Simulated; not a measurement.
# Sn3Ge13C16 at 2 levels of theory: results, times and hardware

The system is a periodic cell of composition Sn3Ge13C16. A run at the r²SCAN level (64 atoms, 1×1×1 shifted k mesh) finished in 3.6 s, on one NVIDIA GB200 GPU and 8 threads of an Arm Neoverse V2. Every run below took under ten seconds.

Cell: 64 atoms, space group P1, edges of 9.306 Å, angles of 90°, 12.59 Å³ per atom. Single point with forces, populations and analysis of states, computed with an electronic-structure code. Settings: plane waves to 500 eV with PAW; a 1×1×1 shifted k mesh; no spin polarisation; symmetry off. r²SCAN took 3.6 s on one NVIDIA GB200 GPU and 8 threads of an Arm Neoverse V2. Result: gap 2.75 eV, largest force 0.065 eV/Å.

Starting cell: 64 atoms, space group P1, edges of 9.308 Å, angles of 90°, 12.60 Å³ per atom. Relaxation of the atoms and part of the cell, computed with an electronic-structure code. Further output: populations. Settings: plane waves to 420 eV with PAW; a 1×1×1 shifted k mesh; no spin polarisation; symmetry off. PBEsol took 5.0 s on one NVIDIA GB200 GPU and 8 threads of an Arm Neoverse V2. Result: relaxed volume 12.59 Å³/atom, gap 2.35 eV.

The r²SCAN run was launched with `dft run in.yaml --threads 8 --pin off --max-ram 118750MiB --runs-dir r --events-out ev --progress --plain --backend cuda --devices 0, --max-vram 170GiB`.

Times are wall-clock times, each measured once on a shared host, where other jobs can slow it. Other jobs may have used the GPU too. The program was a development build of December 2026, and later builds may differ in speed. Gaps are read on the k mesh, which can miss the band edges. Results belong to these settings; their convergence is not shown here.
